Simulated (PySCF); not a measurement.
# What TPSSh and B3LYP cost for NdN2H4

NdN2H4 has 7 atoms, and is taken here with a charge of +1 and with spin multiplicity 1. A run at the B3LYP level (81 basis functions) took 5.1 s in PySCF, on 2 threads of an Intel Xeon Platinum 8488C (Sapphire Rapids), building on an earlier run. Every run below took under ten seconds.

Neighbour distances: Nd–N 2.12 Å, Nd–H 2.82 to 2.89 Å, N–H 1.02 Å. Single points with forces, computed with PySCF 2.14.0. Settings: Nd lcecp-1-SVP with ECP49, N def2-SVP, H def2-SVP (81 functions); density fitting; 3 f electrons in the core, outside the multiplicity; started from an earlier run. Hardware for each run: 2 threads of an Intel Xeon Platinum 8488C (Sapphire Rapids).
- B3LYP: 5.1 s; energy −145.60106 hartree, HOMO–LUMO gap 4.64 eV
- TPSSh: 7.5 s; energy −145.59210 hartree, HOMO–LUMO gap 4.25 eV

No cost ratio is given, because of a start from an earlier run.

The B3LYP run was launched with `OMP_NUM_THREADS=2 python run.py`.

Times are wall-clock times, each measured once on a host shared with other jobs, which makes it rough. Results belong to these settings; their convergence is not shown here.
